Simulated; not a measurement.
# Al36Si: results and run times by method

The system is a supercell of composition Al36Si. A run at the r²SCAN level (37 atoms, 2×2×2 k mesh) needed 5.2 s, on 8 threads of an Intel Xeon Platinum 8559C (Emerald Rapids). Every run below took under ten seconds.

Cell: 37 atoms, edges of 8.568, 8.568 and 11.424 Å, angles of 60°, 16.03 Å³ per atom. Single points with forces, computed with an electronic-structure code. Settings: a 2×2×2 k mesh; no spin polarisation. Each run used 8 threads of an Intel Xeon Platinum 8559C (Emerald Rapids).

| Method | Basis | Gap (eV) | Largest force (eV/Å) | Wall time |
| --- | --- | --- | --- | --- |
| LDA | PAW (an earlier set), 420 eV | none | 0.035 | 2.9 s |
| PBEsol | PAW (an earlier set), 420 eV | none | 0.017 | 3.1 s |
| r²SCAN | PAW (an earlier set), 500 eV | none | 0.088 | 5.2 s |

No ratio to LDA is drawn for r²SCAN, since the runs differ in settings.

The r²SCAN run was launched with `dft run input.yaml --threads 8 --pin off --max-ram 19783MiB --backend cpu --events-out ev --progress --plain --runs-dir out`.

Times are wall-clock times, each measured once on a shared host, where other jobs can slow it. The program was a development build of December 2026, and later builds may differ in speed. The 2×2×2 mesh is coarse, and a denser one would cost more. The results hold for the settings shown, and need not be converged.
